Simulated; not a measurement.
# What PBE and HSE06 cost for Sr7Ti8CO24

The system is a supercell of composition Sr7Ti8CO24. A run at the HSE06 level (40 atoms, 1×1×1 k mesh) finished in 26 s, on one NVIDIA H100 GPU and 2 threads of an AMD EPYC 7R13 (Zen 3).

Cell: 40 atoms, edges of 7.783 Å, angles of 90°, 11.79 Å³ per atom. Single points with forces, populations and analysis of states, computed with an electronic-structure code. Settings: no spin polarisation.

| Method | Basis | k mesh | Gap (eV) | Largest force (eV/Å) | Wall time | Hardware | Notes |
| --- | --- | --- | --- | --- | --- | --- | --- |
| PBE | PAW, 420 eV | 1×1×1 shifted | 1.56 | 0.242 | 27 s | 2 threads, AMD EPYC 7R13 (Zen 3) | symmetry off |
| r²SCAN | PAW, 500 eV | 1×1×1 shifted | 1.90 | 0.102 | 48 s | 2 threads, AMD EPYC 7R13 (Zen 3) | symmetry off |
| HSE06 | PAW, 420 eV | 1×1×1 | 2.58 | 2.348 | 26 s | 1 × NVIDIA H100 + 2 threads, AMD EPYC 7R13 (Zen 3) |  |

No ratio to PBE is drawn for r²SCAN or HSE06, since the runs differ in hardware or settings.

The HSE06 run was launched with `dft run in.yaml --threads 2 --pin off --max-ram 30400MiB --runs-dir r --events-out ev --progress --plain --backend cuda --devices 0, --max-vram 18GiB`.

Each time is the wall time of a single run on a shared host, where other jobs can slow it. Other jobs may have used the GPU too. The program was a development build of December 2026, and later builds may differ in speed. Gaps lie between the cell's highest filled and lowest empty level on the k mesh. The 1×1×1 mesh is coarse, and a denser one would cost more. The results hold for the settings shown, and need not be converged.
